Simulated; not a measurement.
# The cost of calculations on Ga3SbP2

The system is a crystal of composition Ga3SbP2. A run at the HSE06 level (6 atoms, 6×6×6 k mesh) needed 8.4 min, on 4 threads of an Arm Neoverse V1. Every run below took under ten minutes.

Cell: 6 atoms, space group I-4m2, edges of 8.985 Å, angles of 154.2°, 154.2° and 36.8°, 22.88 Å³ per atom. Single points with forces and stress, computed with an electronic-structure code. Settings: no spin polarisation.
- PBE (plane waves to 420 eV with PAW; 6×6×6 mesh): 4.4 s on 4 threads of an Arm Neoverse V2; gap 0.49 eV, pressure 2.2 GPa, largest force 0.053 eV/Å
- r²SCAN (plane waves to 500 eV with PAW; 10×10×10 mesh; also bands on a path): 40 s on 4 threads of an Arm Neoverse V1; gap 0.83 eV, pressure 0.0 GPa, largest force 0.002 eV/Å
- HSE06 (plane waves to 420 eV with PAW; 6×6×6 mesh; also bands on a path): 8.4 min on 4 threads of an Arm Neoverse V1; gap 1.21 eV, pressure 0.4 GPa, largest force 0.018 eV/Å
- PBE0 (plane waves to 420 eV with PAW; 6×6×6 mesh; also bands on a path): 8.9 min on 4 threads of an Arm Neoverse V1; gap 1.82 eV, pressure 0.2 GPa, largest force 0.020 eV/Å

No ratio to PBE is drawn for r²SCAN, HSE06 or PBE0, since the runs differ in hardware and settings. From PBE to HSE06 the gap goes from 0.49 to 1.21 eV.

Starting cell: 6 atoms, space group I-4m2, edges of 9.085 Å, angles of 154.2°, 154.2° and 36.8°, 23.64 Å³ per atom. Relaxation of cell and atoms, computed with an electronic-structure code. Settings: plane waves to 500 eV with PAW; an 8×8×8 k mesh; no spin polarisation. r²SCAN took 79 s on 4 threads of an Arm Neoverse V1. Result: relaxed volume 22.88 Å³/atom, gap 0.83 eV.

The HSE06 run was launched with `dft run input.yaml --threads 4 --pin off --max-ram 6451MiB --backend cpu --events-out ev --progress --plain --runs-dir out`.

Times are wall-clock times, each measured once on a host shared with other jobs, which makes it rough. The times of the program are those of a development build of December 2026. Gaps are read on the k mesh, which can miss the band edges. Results belong to these settings; their convergence is not shown here.
